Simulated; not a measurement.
Timings for C2H9N3Si: LDA, CCSD(T) and more

C2H9N3Si (SMILES C=C[Si](N)(N)N) has 15 atoms, and is taken here as neutral and with spin multiplicity 1. A run at the CCSD(T)/def2-TZVPP level (323 basis functions) needed 10 min, on 4 threads of an Intel Xeon Platinum 8488C (Sapphire Rapids).

Neighbour distances include: Si–N 1.72 Å, Si–C 1.87 Å, C–C 1.33 Å, N–H 1.01 Å. Single points, run with an electronic-structure code. Each one ran with 4 threads of an Intel Xeon Platinum 8488C (Sapphire Rapids).

Method     Basis                       Energy (hartree)  Correlation energy (hartree)  HOMO–LUMO gap (eV)  Dipole (D)  Wall time  Notes
LDA        def2-TZVPP (323 functions)  −532.31970        –                             4.19                –           1.4 s
BLYP-D4    def2-TZVPP (323 functions)  −535.50863        –                             4.28                –           1.8 s
B97M-V     def2-TZVPP (323 functions)  −535.48639        –                             4.88                –           5.5 s
r²SCAN-D4  def2-TZVPP (323 functions)  −535.42114        –                             4.76                0.82        3.4 s      also forces
HSE06-D4   def2-TZVPP (323 functions)  −535.16096        –                             5.89                –           3.0 s
PBE0-D4    def2-TZVPP (323 functions)  −535.18167        –                             6.68                –           3.0 s
ωB97X-V    def2-TZVPP (323 functions)  −535.46275        –                             11.37               –           9.5 s
B2PLYP     def2-TZVPP (323 functions)  −535.26305        –                             –                   –           9.5 s      10 frozen orbitals
MP2        def2-QZVPP (625 functions)  −534.65586        −1.16456                      –                   –           42 s       10 frozen orbitals
RPA@PBE    def2-TZVPP (323 functions)  −535.17178        −1.76433                      –                   –           14 s       10 frozen orbitals
CCSD(T)    def2-TZVPP (323 functions)  −534.64989        −1.18007                      –                   –           10 min     10 frozen orbitals

At the same numerical settings on the same kind of machine, B2PLYP/def2-TZVPP took about 6.8 times as long as LDA/def2-TZVPP, RPA@PBE/def2-TZVPP about 9.6 times and CCSD(T)/def2-TZVPP about 440 times. No ratio to LDA/def2-TZVPP is drawn for r²SCAN-D4/def2-TZVPP or MP2/def2-QZVPP, since the runs differ in settings.

The CCSD(T)/def2-TZVPP run was launched with:
    dft run in.yaml --threads 4 --pin off --events-out ev --progress --plain --max-ram 11315MiB

Times are wall-clock times, each measured once on a shared host, where other jobs can slow it. The program was a development build of December 2026, and later builds may differ in speed. Unless noted, its times include a search for a lower state from other starts. The results hold for the settings shown, and need not be converged.
